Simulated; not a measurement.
# What PBE and CCSD(T) cost for LiAlBH2F

LiAlBH2F (SMILES [Li][AlH][BH]F) has 6 atoms, and is taken here as neutral and with spin multiplicity 1. A run at the CCSD(T)/def2-TZVPP level (151 basis functions) finished in 18 s, on 2 threads of an Arm Neoverse V2. Every run below took under a minute.

Neighbour distances include: Al–B 2.15 Å, Li–Al 2.65 Å, B–F 1.34 Å, Al–H 1.62 Å. Single points, run with an electronic-structure code. Settings: def2-TZVPP (151 functions). Each run used 2 threads of an Arm Neoverse V2.

| Method | Energy (hartree) | Correlation energy (hartree) | HOMO–LUMO gap (eV) | Wall time | Notes |
| --- | --- | --- | --- | --- | --- |
| PBE-D4 | −375.59870 | – | – | 1.4 s |  |
| r²SCAN-D4 | −375.80109 | – | – | 3.2 s |  |
| B3LYP-D4 | −375.94004 | – | – | 2.0 s |  |
| PBE0-D4 | −375.63118 | – | 3.40 | 1.9 s |  |
| ωB97M-V | −375.82810 | – | – | 7.5 s |  |
| CCSD(T) | −375.22278 | −0.50823 | – | 18 s | 7 frozen orbitals |

On like hardware and at like settings, r²SCAN-D4 took about 2.2 times as long as PBE-D4, ωB97M-V about 5.2 times and CCSD(T) about 12 times.

The CCSD(T) run was launched with `dft run in.yaml --threads 2 --pin off --events-out ev --progress --plain --max-ram 4352MiB`.

Each time is the wall time of a single run on a host shared with other jobs, which makes it rough. The times of the program are those of a development build of December 2026. Unless noted, its times include a search for a lower state from other starts. The results hold for the settings shown, and need not be converged.
